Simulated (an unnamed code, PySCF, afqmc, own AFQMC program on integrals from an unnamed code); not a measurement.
H2Se at 23 levels of theory: results, times and hardware

H2Se has 3 atoms, and is taken here as neutral and with spin multiplicity 1. A run at the CCSDTQ/cc-pVTZ level (71 basis functions) needed 28 s in the unnamed code, on one NVIDIA H100 GPU and 2 threads of an AMD EPYC 7R13 (Zen 3).

Neighbour distances: Se–H 1.47 Å. The geometry need not be a minimum. Single points, run with the unnamed code.

Method          Basis                       Energy (hartree)  Correlation energy (hartree)  HOMO–LUMO gap (eV)  Dipole (D)  Wall time  Hardware                                            Notes
PBE             cc-pVDZ (37 functions)      −2402.35111       –                             5.13                –           0.57 s     1 thread, AMD EPYC 7R43 (Zen 3)
r²SCAN          cc-pVDZ (37 functions)      −2402.70343       –                             –                   –           1.8 s      1 thread, AMD EPYC 7R43 (Zen 3)
HF              def2-mTZVP (42 functions)   −2400.99126       –                             13.05               0.94        0.33 s     1 thread, Arm Neoverse V1                           also forces
B3LYP           cc-pVDZ (37 functions)      −2402.75669       –                             –                   –           1.3 s      1 thread, AMD EPYC 7R43 (Zen 3)
HSE06           cc-pVDZ (37 functions)      −2402.43413       –                             –                   –           1.1 s      1 thread, AMD EPYC 7R43 (Zen 3)
PBE0            cc-pVDZ (37 functions)      −2402.43138       –                             7.30                –           1.2 s      1 thread, AMD EPYC 7R43 (Zen 3)
B2PLYP          cc-pVDZ (37 functions)      −2402.28540       –                             –                   –           1.9 s      1 thread, AMD EPYC 7R43 (Zen 3)                     14 frozen orbitals
MP2             pcseg-2 (71 functions)      −2401.25431       −0.23293                      –                   –           1.0 s      1 thread, Arm Neoverse V1                           9 frozen orbitals; also forces
RPA@PBE         cc-pVDZ (37 functions)      −2401.19184       −0.23342                      –                   –           0.82 s     1 thread, AMD EPYC 7R43 (Zen 3)                     14 frozen orbitals
MRCISD+Q(2,2)   cc-pVDZ (37 functions)      −2401.12473       –                             –                   –           1.4 s      1 thread, AMD EPYC 7R43 (Zen 3)                     frozen core
SC-NEVPT2(2,2)  cc-pVDZ (37 functions)      −2401.09988       –                             –                   –           1.3 s      1 thread, AMD EPYC 7R43 (Zen 3)                     frozen core
CCSD(T)         cc-pVDZ (37 functions)      −2401.12364       −0.15251                      –                   –           0.69 s     1 thread, AMD EPYC 7R43 (Zen 3)                     14 frozen orbitals
CCSD(T)         def2-QZVPP (149 functions)  −2401.26432       −0.21228                      –                   –           13 s       1 thread, Arm Neoverse N1                           14 frozen orbitals
BCCD(T)         cc-pVDZ (37 functions)      −2401.12364       −0.15251                      –                   –           0.51 s     1 thread, AMD EPYC 7R43 (Zen 3)                     14 frozen orbitals
CCSDT           cc-pVDZ (37 functions)      −2401.12403       −0.15290                      –                   –           2.7 s      1 thread, AMD EPYC 7B13 (Zen 3)                     14 frozen orbitals; also forces
CCSDT(Q)        cc-pVDZ (37 functions)      −2401.12422       −0.15309                      –                   –           1.8 s      1 thread, AMD EPYC 7R43 (Zen 3)                     14 frozen orbitals
CCSDTQ          cc-pVDZ (37 functions)      −2401.12424       −0.15311                      –                   –           16 s       1 thread, AMD EPYC 7R43 (Zen 3)                     14 frozen orbitals
CCSDTQ          cc-pVTZ (71 functions)      −2401.24734       −0.19883                      –                   –           28 s       1 × NVIDIA H100 + 2 threads, AMD EPYC 7R13 (Zen 3)  14 frozen orbitals
full CI         cc-pVDZ (37 functions)      −2401.12425       –                             –                   –           96 s       1 thread, AMD EPYC 7R43 (Zen 3)                     14 frozen orbitals

With matching settings and hardware, SC-NEVPT2(2,2)/cc-pVDZ took about 0.72 times as long as r²SCAN/cc-pVDZ, CCSDTQ/cc-pVDZ about 8.4 times and full CI/cc-pVDZ about 52 times. A ratio under one can come from fewer iterations or a quieter host. No ratio to r²SCAN/cc-pVDZ is drawn for some of the others, because of different hardware or settings or a very short run. CCSDTQ/cc-pVDZ lies 0.60 millihartree below CCSD(T)/cc-pVDZ. A busy host probably lengthened the run of CCSDTQ/cc-pVTZ.

Neighbour distances: Se–H 1.47 Å. Single points, run with PySCF 2.14.0.

Method       Basis                       Energy (hartree)  Correlation energy (hartree)  HOMO–LUMO gap (eV)  Dipole (D)  Hardware                         Notes
PBE          def2-TZVPPD (91 functions)  −2402.38475       –                             5.05                0.67        1 thread, Arm Neoverse V1
r²SCAN       def2-TZVPPD (91 functions)  −2402.73661       –                             5.64                0.74        1 thread, Arm Neoverse V1
B3LYP        def2-TZVPPD (91 functions)  −2402.79102       –                             6.44                0.66        1 thread, Arm Neoverse V1
B2PLYP       def2-TZVPPD (91 functions)  −2402.36917       –                             –                   –           1 thread, Arm Neoverse V1        9 frozen orbitals
MP2          SBKJC (12 functions)        −10.31036         −0.04455                      –                   –           1 thread, AMD EPYC 9R45 (Zen 5)  core potential
CISD         SBKJC (12 functions)        −10.32424         −0.05843                      –                   –           1 thread, AMD EPYC 9R45 (Zen 5)  core potential
G₀W₀@r2SCAN  cc-pVDZ (37 functions)      –                 –                             12.35               –           1 thread, Arm Neoverse V2
CCSD(T)      def2-TZVPPD (91 functions)  −2401.31709       −0.31224                      –                   –           1 thread, Arm Neoverse V1        9 frozen orbitals
CCSDTQ       SBKJC (12 functions)        −10.32626         −0.06045                      –                   –           1 thread, AMD EPYC 9R45 (Zen 5)  core potential

The GW gap is that between quasiparticle levels.

Neighbour distances at the start: Se–H 1.47 Å. Geometry optimisations, run with the unnamed code.

Method     Basis                      Energy (hartree)  Correlation energy (hartree)  Dipole (D)  Wall time  Hardware                                                 Notes
PBE-D4     def2-TZVPP (76 functions)  −2402.38472       –                             0.72        16 s       2 threads, Intel Xeon at 2.5 GHz (Skylake/Cascade Lake)
r²SCAN-D4  def2-TZVPP (76 functions)  −2402.73617       –                             0.79        19 s       2 threads, Intel Xeon at 2.5 GHz (Skylake/Cascade Lake)
B3LYP-D4   def2-TZVPP (76 functions)  −2402.79135       –                             0.71        14 s       2 threads, Intel Xeon at 2.5 GHz (Skylake/Cascade Lake)
B2PLYP     def2-TZVPP (76 functions)  −2402.36793       –                             –           40 s       2 threads, Intel Xeon at 2.5 GHz (Skylake/Cascade Lake)  9 frozen orbitals
MP2        def2-TZVPP (76 functions)  −2401.29127       −0.28695                      –           10 s       1 thread, Arm Neoverse N1                                9 frozen orbitals
CCSD(T)    cc-pV(T+d)Z                −2401.31225       −0.26362                      –           14 s       2 threads, Arm Neoverse V2                               9 frozen orbitals

No ratio to PBE-D4/def2-TZVPP is drawn for the higher levels, because of different hardware or settings or possibly different numbers of steps.

Neighbour distances: Se–H 1.47 Å. Single point, run with afqmc (an in-house AFQMC program). Settings: def2-TZVP (60 functions); 8 correlated electrons; integrals made beforehand. AFQMC/CISD (phaseless, with the CISD trial state; statistical error 0.08 millihartree) on one NVIDIA H100 GPU and 2 threads of an AMD EPYC 7R13 (Zen 3). Result: energy −2401.19680 hartree.

The CCSDTQ/cc-pVTZ run was launched with:
    dft run in.yaml --threads 2 --pin off --events-out ev --progress --plain --max-ram 24576MiB --backend cuda --devices 0, --max-vram 18GiB

Each time is the wall time of a single run on a shared host, where other jobs can slow it. Other jobs may have used the GPU too. The unnamed code was a development build of December 2026, and later builds may differ in speed. Unless noted, its times include a search for a lower state from other starts. Results belong to these settings; their convergence is not shown here.
